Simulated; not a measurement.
# How long does r²SCAN take for Si4H4O?

Si4H4O (SMILES [SiH-]=[Si]=[Si]=[O+][SiH3]) has 9 atoms, and is taken here as neutral and with spin multiplicity 1. A run at the r²SCAN-D4/def2-SVP level (106 basis functions) took 1.4 s, on 2 threads of an Intel Xeon 6975P-C (Granite Rapids).

Neighbour distances: Si–Si 2.21 to 2.22 Å, Si–O 1.59 to 1.69 Å, Si–H 1.46 to 1.53 Å. Single points, computed with an electronic-structure code. Each one ran with 2 threads of an Intel Xeon 6975P-C (Granite Rapids).

| Method | Basis | Energy (hartree) | HOMO–LUMO gap (eV) | Wall time | Notes |
| --- | --- | --- | --- | --- | --- |
| r²SCAN-D4 | def2-SVP (106 functions) | −1234.95527 | 1.61 | 1.4 s | no search from other starts |
| HF | STO-3G (45 functions) | −1218.41360 | – | 0.20 s |  |

No cost ratio is given, since the runs differ in settings.

The r²SCAN-D4/def2-SVP run was launched with `dft run input.yaml --threads 2 --pin off --max-ram 4350MiB --events-out events.jsonl --progress --plain --runs-dir runs`.

Each time is the wall time of a single run on a shared host, where other jobs can slow it. The times of the program are those of a development build of December 2026. Unless noted, its times include a search for a lower state from other starts. Results belong to these settings; their convergence is not shown here.
